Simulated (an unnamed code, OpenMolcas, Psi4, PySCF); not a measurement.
# How long does CCSD(T) take for C4H6?

C4H6 has 10 atoms, and is taken here with a charge of +1 and with spin multiplicity 2. A run at the CCSD(T)/cc-pVDZ level (86 basis functions) took 80 s in the unnamed code, on 1 thread of an Arm Neoverse V1.

Neighbour distances: C–C 1.48 to 1.49 Å, C–H 1.08 to 1.09 Å. Single points, computed with the unnamed code. Settings: cc-pVDZ (86 functions); unrestricted. Each run used 1 thread of an Arm Neoverse V1.

| Method | Energy (hartree) | Correlation energy (hartree) | Wall time | Notes |
| --- | --- | --- | --- | --- |
| PBE | −155.40592 | – | 8.7 s |  |
| revPBE | −155.58149 | – | 9.0 s |  |
| r²SCAN | −155.52594 | – | 19 s |  |
| HF | −154.58308 | – | 3.6 s |  |
| B3LYP | −155.61418 | – | 12 s |  |
| HSE06 | −155.42246 | – | 13 s |  |
| ωB97M-V | −155.53131 | – | 99 s |  |
| PBE-QIDH | −155.36313 | – | 17 s | 4 frozen orbitals |
| MP2 | −155.08766 | −0.50459 | 3.9 s | 4 frozen orbitals |
| RPA@PBE | −155.39821 | −0.84967 | 15 s | 4 frozen orbitals |
| CCSD(T) | −155.15375 | −0.57068 | 80 s | 4 frozen orbitals |

No ratio to PBE is drawn for the higher levels, because of different settings or searches for a lower state. MP2 gives 88 % of the correlation energy of CCSD(T).

The geometry is the same as above. Single points, computed with Psi4 1.11. Settings: cc-pVDZ (86 functions); unrestricted.

| Method | Energy (hartree) | Correlation energy (hartree) | Hardware | Notes |
| --- | --- | --- | --- | --- |
| PBE | −155.40592 | – | 1 thread, Intel Xeon Platinum 8375C (Ice Lake) | also forces |
| r²SCAN | −155.52595 | – | 1 thread, Intel Xeon Platinum 8375C (Ice Lake) |  |
| HF | −154.58308 | – | 1 thread, Intel Xeon 6975P-C (Granite Rapids) | also forces |
| HSE06 | −155.44432 | – | 1 thread, Intel Xeon Platinum 8259CL (Cascade Lake) | also forces |
| DSD-PBEP86 | −155.26118 | – | 1 thread, AMD EPYC 7R43 (Zen 3) | 4 frozen orbitals; density fitting for correlation |
| MP2 | −155.08766 | −0.50459 | 1 thread, Intel Xeon 6975P-C (Granite Rapids) | 4 frozen orbitals |
| MP3 | −155.12622 | −0.54315 | 1 thread, AMD EPYC 7R43 (Zen 3) | 4 frozen orbitals |
| CCSD(T) | −155.15375 | −0.57068 | 1 thread, Intel Xeon 6975P-C (Granite Rapids) | 4 frozen orbitals |

MP2 gives 88 % of the correlation energy of CCSD(T).

The geometry is the same as above. Single points, computed with PySCF 2.14.0. Settings: cc-pVDZ (86 functions); unrestricted. Each one ran with 1 thread of an Arm Neoverse V2.

| Method | Energy (hartree) | Correlation energy (hartree) | Notes |
| --- | --- | --- | --- |
| PBE | −155.40592 | – |  |
| r²SCAN | −155.52594 | – |  |
| B3LYP | −155.61418 | – |  |
| B2PLYP | −155.43069 | – | 4 frozen orbitals |
| CCSD(T) | −155.15375 | −0.57068 | 4 frozen orbitals |

The geometry is the same as above. Single points, run with OpenMolcas 26.06. Settings: cc-pVDZ (86 functions). Each one ran with 1 thread of an Arm Neoverse V2.

| Method | Energy (hartree) | Notes |
| --- | --- | --- |
| PBE | −155.40592 | unrestricted |
| r²SCAN | −155.52594 | unrestricted |
| HF | −154.58308 | unrestricted |
| PBE0 | −155.43201 | unrestricted |
| CCSD(T) | −155.15389 | 4 frozen orbitals; restricted open-shell |

The CCSD(T) (unnamed code) run was launched with `dft run job.yaml --threads 1 --pin off --max-ram 3480MiB --events-out events.jsonl --progress --plain --runs-dir runs`.

Times are wall-clock times, each measured once on a shared host, where other jobs can slow it. The times of the unnamed code are those of a development build of December 2026. Unless noted, its times include a search for a lower state from other starts. The results hold for the settings shown, and need not be converged.
